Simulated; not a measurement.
# Timings for Si2H6O4: PBE, CCSD(T) and more

Si2H6O4 (SMILES O[SiH2]O[SiH](O)O) has 12 atoms, and is taken here as neutral and with spin multiplicity 1. A run at the CCSD(T)/def2-TZVPP level (292 basis functions) needed 20 s, on one NVIDIA H100 GPU and 2 threads of an AMD EPYC 7R13 (Zen 3). Every run below took under a minute.

Neighbour distances: Si–O 1.62 to 1.65 Å, Si–H 1.48 Å, O–H 0.96 Å. Single points, computed with an electronic-structure code. Hardware for each run: one NVIDIA H100 GPU and 2 threads of an AMD EPYC 7R13 (Zen 3).

| Method | Basis | Energy (hartree) | Correlation energy (hartree) | HOMO–LUMO gap (eV) | Dipole (D) | Wall time | Notes |
| --- | --- | --- | --- | --- | --- | --- | --- |
| PBE-D4 | def2-TZVPP (292 functions) | −883.28955 | – | 6.60 | 2.90 | 15 s | also forces |
| r²SCAN-D4 | def2-TZVPP (292 functions) | −883.71937 | – | 7.62 | 2.96 | 17 s | also forces |
| B3LYP-D4 | def2-TZVPP (292 functions) | −883.97353 | – | 8.39 | 2.97 | 12 s | also forces |
| PBE0-D4 | def2-TZVPP (292 functions) | −883.35034 | – | 8.97 | – | 21 s |  |
| ωB97X-V | def2-TZVPP (292 functions) | −883.71876 | – | 13.35 | – | 14 s |  |
| B2PLYP | def2-TZVPP (292 functions) | −883.48791 | – | – | – | 13 s | 14 frozen orbitals |
| MP2 | def2-QZVPP (548 functions) | −882.58241 | −1.29102 | – | – | 20 s | 14 frozen orbitals |
| CCSD(T) | def2-TZVPP (292 functions) | −882.52033 | −1.26353 | – | – | 20 s | 14 frozen orbitals |

No ratio to PBE-D4/def2-TZVPP is drawn for the higher levels, because of different settings or a GPU on a shared host. A busy host probably lengthened these runs.

The CCSD(T)/def2-TZVPP run was launched with `dft run in.yaml --threads 2 --pin off --events-out ev --progress --plain --max-ram 32768MiB --backend cuda --devices 0, --max-vram 18GiB`.

Times are wall-clock times, each measured once on a shared host, where other jobs can slow it. Other jobs may have used the GPU too. The program was a development build of December 2026, and later builds may differ in speed. Unless noted, its times include a search for a lower state from other starts. Results belong to these settings; their convergence is not shown here.
